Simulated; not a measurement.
What PBE and RPA@PBE cost for Au4

Au4 has 4 atoms, and is taken here as neutral and with spin multiplicity 5, which need not be its ground state. A run at the RPA@PBE/def2-TZVP level (160 basis functions) finished in 13 s, on 4 threads of an Arm Neoverse V1, building on an earlier run. Every run below took under a minute.

Neighbour distances: Au–Au 2.74 to 2.96 Å. Single points, computed with an electronic-structure code. Settings: def2-TZVP (160 functions); unrestricted; no search from other starts; core potential; started from an earlier run. Each one ran with 4 threads of an Arm Neoverse V1.

Method     Energy (hartree)  Correlation energy (hartree)  Wall time  Notes
PBE-D4     −543.10273        –                             5.5 s
B97M-V     −542.86473        –                             23 s
r²SCAN-D4  −543.16329        –                             12 s
HF         −539.09317        –                             12 s
B3LYP-D4   −543.11691        –                             9.5 s
HSE06-D4   −542.88818        –                             9.0 s
PBE0-D4    −542.88872        –                             10 s
B2PLYP     −542.11834        –                             50 s       no frozen orbitals
MP2        −540.80461        −1.71145                      28 s       no frozen orbitals
RPA@PBE    −541.19829        −2.21566                      13 s       no frozen orbitals

No ratio to PBE-D4 is drawn for the higher levels, because of a start from an earlier run.

The RPA@PBE run was launched with:
    dft run in.yaml --threads 4 --pin off --events-out ev --progress --plain --max-ram 3916MiB

Each time is the wall time of a single run on a shared host, where other jobs can slow it. The times of the program are those of a development build of December 2026. Results belong to these settings; their convergence is not shown here.
